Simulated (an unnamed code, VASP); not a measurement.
Timings for TbPd3: PBE and r²SCAN

The system is a crystal of composition TbPd3. A run at the r²SCAN level (8 atoms, 3×3×3 k mesh) needed 16 min in VASP, with 1 MPI rank on an Intel Xeon.

Starting cell: 4 atoms, space group Pm-3m, edges of 4.100 Å, angles of 90°, 17.22 Å³ per atom. Relaxation of cell and atoms, run with the unnamed code. Settings: plane waves to 690 eV with PAW (another set); a 4×4×4 k mesh; no spin polarisation; PBE. Result: relaxed volume 17.70 Å³/atom, no gap.

Another cell: 8 atoms, space group Pm-3m, edges of 5.766 Å, angles of 60°, 16.95 Å³ per atom. Single point, run with VASP 6.6.1. Settings: plane waves to 800 eV with PAW (Pd, Tb); a 3×3×3 k mesh; no spin polarisation. r²SCAN took 16 min with 1 MPI rank on an Intel Xeon. Result: no gap, pressure 2.4 GPa.

The time of r²SCAN includes a first step with PBE, which took 5.6 min.

Each step of the r²SCAN run was launched with:
    mpirun -np 1 vasp_std > vasp.out

Times are wall-clock times, each measured once on a shared host, where other jobs can slow it. The unnamed code was a development build of December 2026. The results hold for the settings shown, and need not be converged.
